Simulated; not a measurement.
# BaPt3O6 at 2 levels of theory: results, times and hardware

The system is a crystal of composition BaPt3O6. A run at the r²SCAN level (10 atoms, 6×6×6 k mesh) took 3.7 min, on 1 thread of an Arm Neoverse V1.

Cell: 10 atoms, space group R-3m, edges of 5.126 Å, angles of 98.2°, 13.01 Å³ per atom. Single points with forces, stress, bands on a path, DOS, Bader charges, populations and fields on a grid, run with an electronic-structure code. Settings: a 6×6×6 k mesh; no spin polarisation. Each one ran with 1 thread of an Arm Neoverse V1.

| Method | Basis | Gap (eV) | Pressure (GPa) | Largest force (eV/Å) | Wall time |
| --- | --- | --- | --- | --- | --- |
| PBE | PAW, 420 eV | none | 0.0 | 0.001 | 2.7 min |
| r²SCAN | PAW, 500 eV | none | −5.1 | 0.166 | 3.7 min |

No cost ratio is given, since the runs differ in settings.

The r²SCAN run was launched with `dft run input.yaml --threads 1 --pin off --max-ram 2560MiB --backend cpu --events-out ev --progress --plain --runs-dir out`.

Each time is the wall time of a single run on a host shared with other jobs, which makes it rough. The program was a development build of December 2026, and later builds may differ in speed. The results hold for the settings shown, and need not be converged.
